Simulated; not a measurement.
What r²SCAN and CCSD(T) cost for C6H7ClO

C6H7ClO (SMILES CC(=O)C1=C(Cl)CC1) has 15 atoms, and is taken here as neutral and with spin multiplicity 1. A run at the CCSD(T)/def2-SVP level (151 basis functions) needed 66 s, on 2 threads of an Intel Xeon at 2.7 GHz. Every run below took under five minutes.

Neighbour distances: C–Cl 1.72 Å, C–O 1.22 Å, C–C 1.35 to 1.57 Å, C–H 1.10 Å. Single points, run with an electronic-structure code. Each one ran with 2 threads of an Intel Xeon at 2.7 GHz.

Method   Basis                       Energy (hartree)  Correlation energy (hartree)  Wall time  Notes
MP2      def2-TZVPP (357 functions)  −767.11441        −1.39231                      29 s       12 frozen orbitals
CCSD(T)  def2-SVP (151 functions)    −766.44121        −1.22283                      66 s       12 frozen orbitals

No ratio is drawn from the two times, since the runs differ in settings.

Another geometry was used too. Neighbour distances: C–Cl 1.70 Å, C–O 1.21 Å, C–C 1.35 to 1.55 Å, C–H 1.09 Å. Single point, run with an electronic-structure code. Settings: def2-SVP (151 functions); no search from other starts. r²SCAN-D4 took 3.3 s on 2 threads of an Intel Xeon at 2.7 GHz. Result: energy −767.65448 hartree, HOMO–LUMO gap 3.44 eV.

The CCSD(T)/def2-SVP run was launched with:
    dft run input.yaml --threads 2 --pin off --max-ram 5220MiB --events-out events.jsonl --progress --plain --runs-dir runs

Each time is the wall time of a single run on a host shared with other jobs, which makes it rough. The times of the program are those of a development build of December 2026. Unless noted, its times include a search for a lower state from other starts. The results hold for the settings shown, and need not be converged.
